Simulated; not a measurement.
How long does CCSD(T) take for CH3LiO?

CH3LiO (SMILES [Li][O]C) has 6 atoms, and is taken here as neutral and with spin multiplicity 3, which need not be its ground state. A run at the CCSD(T)/def2-TZVP level (94 basis functions) took 87 s, on 1 thread of an Arm Neoverse V2.

Neighbour distances: C–O 1.37 Å, Li–O 1.58 Å, C–H 1.11 Å. Single points, run with an electronic-structure code. Settings: def2-TZVP (94 functions); unrestricted. Each one ran with 1 thread of an Arm Neoverse V2.

Method     Energy (hartree)  Correlation energy (hartree)  Wall time  Notes
PBE        −122.41950        –                             54 s
revPBE     −122.54344        –                             54 s
r²SCAN     −122.51006        –                             2.3 min
HF         −121.89054        –                             20 s
B3LYP      −122.59166        –                             58 s
CAM-B3LYP  −122.51845        –                             81 s
PBE0       −122.42934        –                             62 s
B2PLYP     −122.47800        –                             2.0 min    2 frozen orbitals
MP2        −122.28220        −0.39166                      21 s       2 frozen orbitals
CCSD(T)    −122.33003        −0.43949                      87 s       2 frozen orbitals

No ratio to PBE is drawn for the higher levels, because of different settings or searches for a lower state. MP2 gives 89 % of the correlation energy of CCSD(T).

The CCSD(T) run was launched with:
    dft run job.yaml --threads 1 --pin off --max-ram 2610MiB --events-out events.jsonl --progress --plain --runs-dir runs

Times are wall-clock times, each measured once on a shared host, where other jobs can slow it. The times of the program are those of a development build of December 2026. Unless noted, its times include a search for a lower state from other starts. Results belong to these settings; their convergence is not shown here.
